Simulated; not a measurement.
# Timings for AlHOCl2: PBE, CCSD(T) and more

AlHOCl2 has 5 atoms, and is taken here with a charge of +1 and with spin multiplicity 2. A run at the CCSD(T)/def2-TZVPP level (171 basis functions) finished in 4.6 min, on 4 threads of an Arm Neoverse V1.

Neighbour distances: Al–Cl 2.07 to 2.08 Å, Al–O 1.68 Å, O–H 0.96 Å. Single points, run with an electronic-structure code. Settings: unrestricted. Each one ran with 4 threads of an Arm Neoverse V1.

| Method | Basis | Energy (hartree) | Correlation energy (hartree) | Wall time | Notes |
| --- | --- | --- | --- | --- | --- |
| PBE-D4 | def2-TZVPP (171 functions) | −1237.94051 | – | 13 s |  |
| r²SCAN-D4 | def2-TZVPP (171 functions) | −1238.40232 | – | 32 s |  |
| B3LYP-D4 | def2-TZVPP (171 functions) | −1238.57192 | – | 19 s |  |
| PBE0-D4 | def2-TZVPP (171 functions) | −1238.01625 | – | 15 s |  |
| ωB97M-V | def2-TZVPP (171 functions) | −1238.41870 | – | 40 s |  |
| B2PLYP | def2-TZVPP (171 functions) | −1238.08603 | – | 18 s | 16 frozen orbitals |
| MP2 | def2-QZVPP (297 functions) | −1236.95796 | −0.68009 | 1.7 min | 16 frozen orbitals |
| CCSD(T) | def2-TZVPP (171 functions) | −1236.93783 | −0.69606 | 4.6 min | 16 frozen orbitals |

No ratio to PBE-D4/def2-TZVPP is drawn for the higher levels, because of different settings or searches for a lower state. The T1 diagnostic reaches 0.051, so coupled cluster is less dependable here than usual.

The CCSD(T)/def2-TZVPP run was launched with `dft run in.yaml --threads 4 --pin off --events-out ev --progress --plain --max-ram 10444MiB`.

Times are wall-clock times, each measured once on a host shared with other jobs, which makes it rough. The program was a development build of December 2026, and later builds may differ in speed. Unless noted, its times include a search for a lower state from other starts. Results belong to these settings; their convergence is not shown here.
